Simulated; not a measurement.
Ga4P3N: results and run times by method

The system is a periodic cell of composition Ga4P3N. A relaxation of cell and atoms at the r²SCAN level (16 atoms, 4×4×4 k mesh) finished in 2.9 min, on 8 threads of an Arm Neoverse V2. Every run below took under five minutes.

Starting cell: 16 atoms, space group P1, edges of 6.385, 6.385 and 7.373 Å, angles of 90°, 106.8° and 99.6°, 17.71 Å³ per atom. Relaxations of cell and atoms, run with an electronic-structure code. Settings: a 4×4×4 k mesh; no spin polarisation. Each one ran with 8 threads of an Arm Neoverse V2.

Method  Basis                         Relaxed volume (Å³/atom)  Gap (eV)  Wall time
LDA     PAW (an earlier set), 420 eV  17.04                     0.87      1.9 min
PBE     PAW (an earlier set), 420 eV  18.17                     0.70      1.9 min
r²SCAN  PAW (an earlier set), 500 eV  17.63                     1.20      2.9 min

No ratio to PBE is drawn for r²SCAN, since the runs differ in settings.

The r²SCAN run was launched with:
    dft run input.yaml --threads 8 --pin off --max-ram 22528MiB --backend cpu --events-out ev --progress --plain --runs-dir out

Each time is the wall time of a single run on a shared host, where other jobs can slow it. The times of the program are those of a development build of December 2026. Gaps are read on the k mesh, which can miss the band edges. Results belong to these settings; their convergence is not shown here.
